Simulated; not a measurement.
What HF and r²SCAN cost for CHF2Sn

CHF2Sn (SMILES F.F[C][Sn]) has 5 atoms, and is taken here as neutral and with spin multiplicity 2. A run at the r²SCAN-D4/def2-SVP level (73 basis functions) finished in 11 s, on 1 thread of an AMD EPYC (Zen 3). Every run below took under a minute.

Neighbour distances: Sn–C 1.99 Å, C–F 1.33 Å, F–H 0.96 Å. No bond of normal length joins CFSn and HF, which come within 1.90 Å. Single points, run with an electronic-structure code. Settings: unrestricted. Each run used 1 thread of an AMD EPYC (Zen 3).

Method     Basis                    Energy (hartree)  Wall time  Notes
r²SCAN-D4  def2-SVP (73 functions)  −452.34513        11 s       no search from other starts; core potential
HF         STO-3G (43 functions)    −6197.18190       15 s

No ratio is drawn from the two times, since the runs differ in settings. ⟨S²⟩ of the unrestricted determinant reaches 1.56, against 0.75 for a pure spin state.

The r²SCAN-D4/def2-SVP run was launched with:
    dft run input.yaml --threads 1 --pin off --max-ram 2610MiB --events-out events.jsonl --progress --plain --runs-dir runs

Times are wall-clock times, each measured once on a host shared with other jobs, which makes it rough. The program was a development build of December 2026, and later builds may differ in speed. Unless noted, its times include a search for a lower state from other starts. Results belong to these settings; their convergence is not shown here.
